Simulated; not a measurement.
# GeHCl3: results and run times by method

GeHCl3 has 5 atoms, and is taken here as neutral and with spin multiplicity 1. A geometry optimisation at the PBE0-D4/def2-SVP level (91 basis functions) finished in 21 s, on 2 threads of an Arm Neoverse V1. Every run below took under a minute.

Neighbour distances at the start: Ge–Cl 2.18 Å, Cl–H 1.33 Å. No bond of normal length joins GeCl2 and HCl, which come within 2.75 Å. Geometry optimisation, run with an electronic-structure code. Settings: def2-SVP (91 functions). PBE0-D4 took 21 s on 2 threads of an Arm Neoverse V1. Result: energy −3456.88925 hartree, dipole 4.01 D.

Neighbour distances at the start: Ge–Cl 2.19 Å, Cl–H 1.32 Å. No bond of normal length joins GeCl2 and HCl, which come within 2.76 Å. Geometry optimisation, run with an electronic-structure code. Settings: def2-SVP (91 functions). HF took 23 s on 1 thread of an Arm Neoverse V1. Result: energy −3453.83983 hartree, dipole 3.95 D.

The PBE0-D4 run was launched with `dft run input.yaml --threads 2 --pin off --max-ram 3072MiB --backend cpu --events-out ev --progress --plain --runs-dir out`.

Each time is the wall time of a single run on a host shared with other jobs, which makes it rough. The program was a development build of December 2026, and later builds may differ in speed. Unless noted, its times include a search for a lower state from other starts. Results belong to these settings; their convergence is not shown here.
